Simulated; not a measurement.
# How long does r²SCAN take for KI?

The system is a crystal of composition KI. A run at the r²SCAN+rVV10 level (2 atoms, 6×6×6 k mesh) finished in 14 s, on 2 threads of an AMD EPYC 7R13 (Zen 3). Every run below took under a minute.

Starting cell: 2 atoms, space group R3m, edges of 6.216 Å, angles of 39.9°, 44.45 Å³ per atom. Relaxation of cell and atoms, computed with an electronic-structure code. Further output: fields on a grid. Settings: plane waves to 420 eV with PAW; a 6×6×6 k mesh; no spin polarisation. PBEsol took 37 s on 2 threads of an AMD EPYC 7R13 (Zen 3). Result: relaxed volume 60.45 Å³/atom, gap 3.97 eV.

Another cell: 2 atoms, edges of 5.576 Å, angles of 59.4°, 60.45 Å³ per atom. Single point with forces, stress and bands on a path, computed with an electronic-structure code. Settings: plane waves to 500 eV with PAW; a 6×6×6 k mesh; no spin polarisation. r²SCAN+rVV10 took 14 s on 2 threads of an AMD EPYC 7R13 (Zen 3). Result: gap 4.36 eV, pressure 0.0 GPa.

The r²SCAN+rVV10 run was launched with `dft run input.yaml --threads 2 --pin off --max-ram 29491MiB --backend cpu --events-out ev --progress --plain --runs-dir out`.

Each time is the wall time of a single run on a shared host, where other jobs can slow it. The times of the program are those of a development build of December 2026. Gaps are read on the k mesh, which can miss the band edges. The results hold for the settings shown, and need not be converged.
